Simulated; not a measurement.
# How long does PBE0 take for C15H11N3S2?

C15H11N3S2 has 31 atoms, and is taken here with a charge of +1 and with spin multiplicity 2. A run at the PBE0-D4/def2-TZVP level (698 basis functions) took 17 s, on one NVIDIA H100 GPU and 2 threads of an AMD EPYC 7R13 (Zen 3). Every run below took under a minute.

Neighbour distances include: C–S 1.77 Å, C–N 1.33 to 1.35 Å, C–C 1.39 to 1.48 Å, S–H 1.36 Å. Single points, computed with an electronic-structure code. Settings: def2-TZVP (698 functions); unrestricted; no search from other starts; density fitting. Hardware for each run: one NVIDIA H100 GPU and 2 threads of an AMD EPYC 7R13 (Zen 3).
- PBE-D4 (started from an earlier run): 8.5 s; energy −1537.68969 hartree
- PBE0-D4: 17 s; energy −1537.76918 hartree

No cost ratio is given, since the runs differ in settings.

The PBE0-D4 run was launched with `dft run in.yaml --threads 2 --pin off --events-out ev --progress --plain --max-ram 32768MiB --backend cuda --devices 0, --max-vram 18GiB`.

Each time is the wall time of a single run on a shared host, where other jobs can slow it. Other jobs may have used the GPU too. The program was a development build of December 2026, and later builds may differ in speed. The results hold for the settings shown, and need not be converged.
